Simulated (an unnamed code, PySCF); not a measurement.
# C4H6N2S at 3 levels of theory: results, times and hardware

C4H6N2S (SMILES Cc1nnc(C)s1) has 13 atoms, and is taken here as neutral and with spin multiplicity 1.

Neighbour distances include: C–S 1.76 Å, N–N 1.33 Å, C–N 1.28 Å, C–C 1.48 Å. Single points, computed with the unnamed code. Each run used 4 threads of an Arm Neoverse V1.

| Method | Basis | Energy (hartree) | Wall time | Notes |
| --- | --- | --- | --- | --- |
| r²SCAN-D4 | def2-SVP (132 functions) | −663.21738 | 1.6 s | no search from other starts |
| HF | STO-3G (45 functions) | −653.75300 | 0.16 s |  |

No ratio is drawn from the two times, since the runs differ in settings.

Another geometry was used too. Neighbour distances include: C–S 1.71 to 1.74 Å, N–N 1.35 Å, C–N 1.28 to 1.33 Å, C–C 1.43 to 1.53 Å. TDDFT calculation with polarisability and fields on a grid, computed with PySCF 2.14.0 (with in-house routines). Settings: def2-SVPD (195 functions); density fitting; CAM-B3LYP (5 singlets and 2 triplets). Result: lowest singlet excitation 4.83 eV, HOMO–LUMO gap 8.61 eV.

The r²SCAN-D4/def2-SVP run was launched with `dft run input.yaml --threads 4 --pin off --max-ram 7830MiB --events-out events.jsonl --progress --plain --runs-dir runs`.

Each time is the wall time of a single run on a shared host, where other jobs can slow it. The times of the unnamed code are those of a development build of December 2026. Unless noted, its times include a search for a lower state from other starts. The results hold for the settings shown, and need not be converged.
